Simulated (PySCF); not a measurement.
The cost of calculations on C4H3ClS2

C4H3ClS2 (SMILES Sc1csc(Cl)c1) has 10 atoms, and is taken here as neutral and with spin multiplicity 1. A run at the PBE0/def2-SVP level (125 basis functions) finished in 5.4 s in PySCF, on 1 thread of an Arm Neoverse V1. Every run below took under a minute.

Neighbour distances include: C–Cl 1.71 Å, C–S 1.72 to 1.76 Å, C–C 1.36 to 1.42 Å, S–H 1.33 Å. NMR calculation, computed with PySCF 2.14.0 (with in-house routines). Settings: pcSseg-1 (155 functions); density fitting; continuum solvent, acetonitrile. ωB97X-D took 20 s on 1 thread of an Arm Neoverse V1. Result: mean C shielding 50.6 ppm, mean H shielding 25.62 ppm, HOMO–LUMO gap 9.03 eV.

The geometry is the same as above. Single point, run with PySCF 2.14.0 (with in-house routines). Settings: def2-SVP (125 functions); density fitting; continuum solvent, acetonitrile. PBE0 took 5.4 s on 1 thread of an Arm Neoverse V1. Result: energy −1409.68269 hartree, HOMO–LUMO gap 5.61 eV, dipole 1.12 D.

Times are wall-clock times, each measured once on a host shared with other jobs, which makes it rough. The results hold for the settings shown, and need not be converged.
